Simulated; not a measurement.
The cost of calculations on CH4F2Si

CH4F2Si (SMILES FC[SiH2]F) has 8 atoms, and is taken here as neutral and with spin multiplicity 1. A run at the CCSD(T)/def2-TZVPP level (191 basis functions) finished in 78 s, on 2 threads of an Arm Neoverse V1. Every run below took under five minutes.

Neighbour distances include: Si–F 1.60 Å, Si–C 1.88 Å, C–F 1.39 Å, Si–H 1.48 Å. Single points, run with an electronic-structure code. Hardware for each run: 2 threads of an Arm Neoverse V1.

Method     Basis                       Energy (hartree)  Correlation energy (hartree)  HOMO–LUMO gap (eV)  Dipole (D)  Wall time  Notes
BLYP-D4    def2-TZVPP (191 functions)  −529.82367        –                             6.53                –           2.2 s
revPBE-D4  def2-TZVPP (191 functions)  −529.72224        –                             6.55                –           2.2 s
B97M-V     def2-TZVPP (191 functions)  −529.70572        –                             7.21                –           9.5 s
r²SCAN-D4  def2-TZVPP (191 functions)  −529.72043        –                             7.28                2.11        4.7 s      also forces
BHLYP-D4   def2-TZVPP (191 functions)  −529.76503        –                             11.30               –           2.9 s
HSE06-D4   def2-TZVPP (191 functions)  −529.47592        –                             8.17                –           3.4 s
PBE0-D4    def2-TZVPP (191 functions)  −529.49333        –                             8.95                –           3.2 s
B2PLYP     def2-TZVPP (191 functions)  −529.59204        –                             –                   –           5.0 s      8 frozen orbitals
MP2        def2-QZVPP (361 functions)  −529.05985        −0.86208                      –                   –           18 s       8 frozen orbitals
RPA@PBE    def2-TZVPP (191 functions)  −529.39183        −1.26785                      –                   –           5.0 s      8 frozen orbitals
CCSD(T)    def2-TZVPP (191 functions)  −529.02282        −0.84563                      –                   –           78 s       8 frozen orbitals

On like hardware and at like settings, B2PLYP/def2-TZVPP took about 2.3 times as long as BLYP-D4/def2-TZVPP, RPA@PBE/def2-TZVPP about 2.2 times and CCSD(T)/def2-TZVPP about 35 times. No ratio to BLYP-D4/def2-TZVPP is drawn for r²SCAN-D4/def2-TZVPP or MP2/def2-QZVPP, since the runs differ in settings.

The CCSD(T)/def2-TZVPP run was launched with:
    dft run in.yaml --threads 2 --pin off --events-out ev --progress --plain --max-ram 4352MiB

Each time is the wall time of a single run on a shared host, where other jobs can slow it. The times of the program are those of a development build of December 2026. Unless noted, its times include a search for a lower state from other starts. Results belong to these settings; their convergence is not shown here.
